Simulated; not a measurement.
# Timings for Al2BiSb: PBE, HSE06 and more

The system is a crystal of composition Al2BiSb. A run at the HSE06 level (8 atoms, 4×4×4 k mesh) finished in 96 s, on one NVIDIA H100 GPU and 2 threads of an AMD EPYC 7R13 (Zen 3).

Cell: 8 atoms, space group I-42d, edges of 7.676 Å, angles of 131.8°, 131.8° and 70.6°, 30.80 Å³ per atom. Single points with forces, stress and bands on a path, run with an electronic-structure code. Settings: no spin polarisation.

| Method | Basis | k mesh | Gap (eV) | Pressure (GPa) | Largest force (eV/Å) | Wall time | Hardware | Notes |
| --- | --- | --- | --- | --- | --- | --- | --- | --- |
| PBE | PAW, 420 eV | 6×6×6 | 0.53 | 1.3 | 0.024 | 28 s | 2 threads, AMD EPYC 7R13 (Zen 3) |  |
| r²SCAN | PAW, 500 eV | 6×6×6 | 1.03 | 0.0 | 0.000 | 26 s | 2 threads, AMD EPYC 7R13 (Zen 3) |  |
| HSE06 | PAW, 420 eV | 4×4×4 | 1.19 | −0.3 | 0.016 | 96 s | 1 × NVIDIA H100 + 2 threads, AMD EPYC 7R13 (Zen 3) | also fields on a grid |
| PBE0 | PAW, 420 eV | 4×4×4 | 1.74 | −0.4 | 0.018 | 93 s | 1 × NVIDIA H100 + 2 threads, AMD EPYC 7R13 (Zen 3) |  |

No ratio to PBE is drawn for r²SCAN, HSE06 or PBE0, since the runs differ in hardware or settings.

Starting cell: 8 atoms, space group I-42d, edges of 7.745 Å, angles of 131.8°, 131.8° and 70.6°, 31.64 Å³ per atom. Relaxation of cell and atoms, run with an electronic-structure code. Further output: fields on a grid. Settings: plane waves to 500 eV with PAW; a 6×6×6 k mesh; no spin polarisation. r²SCAN took 1.7 min on 2 threads of an AMD EPYC 7R13 (Zen 3). Result: relaxed volume 30.80 Å³/atom, gap 1.03 eV.

The r²SCAN (relaxation) run was launched with `dft run input.yaml --threads 2 --pin off --max-ram 29491MiB --backend cpu --events-out ev --progress --plain --runs-dir out`.

Times are wall-clock times, each measured once on a shared host, where other jobs can slow it. Other jobs may have used the GPU too. The times of the program are those of a development build of December 2026. Gaps are read on the k mesh, which can miss the band edges. The results hold for the settings shown, and need not be converged.
